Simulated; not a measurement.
How long does r²SCAN take for VTlH4?

The system is a crystal of composition VTlH4. A run at the r²SCAN level (6 atoms, 12×12×6 k mesh) took 5.6 s, on 1 thread of an Intel Xeon 6975P-C (Granite Rapids).

Cell: 6 atoms, space group P6/mmm, edges of 2.987, 2.987 and 6.745 Å, angles of 90°, 90° and 120°, 8.68 Å³ per atom. Single points with forces and stress, run with an electronic-structure code. Settings: a 12×12×6 k mesh; no spin polarisation. Hardware for each run: 1 thread of an Intel Xeon 6975P-C (Granite Rapids).

Method  Basis        Gap (eV)  Pressure (GPa)  Wall time  Notes
PBE     PAW, 420 eV  none      0.0             26 s       also bands on a path, DOS, Bader charges, populations and fields on a grid
r²SCAN  PAW, 500 eV  none      −2.0            5.6 s

No ratio is drawn from the two times, since the runs differ in settings.

The r²SCAN run was launched with:
    dft run input.yaml --threads 1 --pin off --max-ram 2560MiB --backend cpu --events-out ev --progress --plain --runs-dir out

Times are wall-clock times, each measured once on a host shared with other jobs, which makes it rough. The times of the program are those of a development build of December 2026. The results hold for the settings shown, and need not be converged.
